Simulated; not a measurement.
# How long does CCSD(T) take for C4H3ClFN?

C4H3ClFN (SMILES Fc1c[nH]cc1Cl) has 10 atoms, and is taken here as neutral and with spin multiplicity 1. A run at the CCSD(T)/def2-SVP level (117 basis functions) needed 19 s, on 2 threads of an Intel Xeon at 2.7 GHz.

Neighbour distances include: C–Cl 1.72 Å, C–F 1.33 Å, C–N 1.37 to 1.38 Å, C–C 1.38 to 1.42 Å. Single points, computed with an electronic-structure code. Hardware for each run: 2 threads of an Intel Xeon at 2.7 GHz.

| Method | Basis | Energy (hartree) | Correlation energy (hartree) | Wall time | Notes |
| --- | --- | --- | --- | --- | --- |
| MP2 | def2-TZVPP (270 functions) | −767.96654 | −1.26678 | 12 s | 11 frozen orbitals |
| CCSD(T) | def2-SVP (117 functions) | −767.25412 | −1.06985 | 19 s | 11 frozen orbitals |

No ratio is drawn from the two times, since the runs differ in settings.

Another geometry was used too. Neighbour distances include: C–Cl 1.71 Å, C–F 1.34 Å, C–N 1.36 Å, C–C 1.37 to 1.41 Å. Single point, run with an electronic-structure code. Settings: def2-SVP (117 functions); no search from other starts. r²SCAN-D4 took 2.5 s on 2 threads of an Intel Xeon at 2.7 GHz. Result: energy −768.43508 hartree.

The CCSD(T)/def2-SVP run was launched with `dft run input.yaml --threads 2 --pin off --max-ram 4350MiB --events-out events.jsonl --progress --plain --runs-dir runs`.

Each time is the wall time of a single run on a host shared with other jobs, which makes it rough. The program was a development build of December 2026, and later builds may differ in speed. Unless noted, its times include a search for a lower state from other starts. The results hold for the settings shown, and need not be converged.
